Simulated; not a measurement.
# Timings for BSi2H5O2: r²SCAN, CCSD(T) and more

BSi2H5O2 (SMILES O=BO[SiH2][SiH3]) has 10 atoms, and is taken here as neutral and with spin multiplicity 1. A run at the CCSD(T)/def2-SVP level (103 basis functions) finished in 6.9 s, on 2 threads of an Intel Xeon Platinum 8259CL (Cascade Lake). Every run below took under ten seconds.

Neighbour distances: Si–Si 2.35 Å, Si–O 1.69 Å, B–O 1.21 to 1.31 Å, Si–H 1.49 Å. Single points, computed with an electronic-structure code. Each run used 2 threads of an Intel Xeon Platinum 8259CL (Cascade Lake).

| Method | Basis | Energy (hartree) | Correlation energy (hartree) | Wall time | Notes |
| --- | --- | --- | --- | --- | --- |
| MP2 | def2-TZVPP (247 functions) | −756.21345 | −0.79429 | 7.8 s | 13 frozen orbitals |
| CCSD(T) | def2-SVP (103 functions) | −755.69470 | −0.69848 | 6.9 s | 13 frozen orbitals |

No ratio is drawn from the two times, since the runs differ in settings.

Another geometry was used too. Neighbour distances: Si–Si 2.31 Å, Si–O 1.63 Å, B–O 1.20 to 1.28 Å, Si–H 1.47 Å. Single point, computed with an electronic-structure code. Settings: def2-SVP (103 functions); no search from other starts. r²SCAN-D4 took 2.5 s on 2 threads of an Intel Xeon Platinum 8259CL (Cascade Lake). Result: energy −756.93717 hartree, HOMO–LUMO gap 5.98 eV.

The CCSD(T)/def2-SVP run was launched with `dft run input.yaml --threads 2 --pin off --max-ram 4350MiB --events-out events.jsonl --progress --plain --runs-dir runs`.

Times are wall-clock times, each measured once on a shared host, where other jobs can slow it. The program was a development build of December 2026, and later builds may differ in speed. Unless noted, its times include a search for a lower state from other starts. The results hold for the settings shown, and need not be converged.
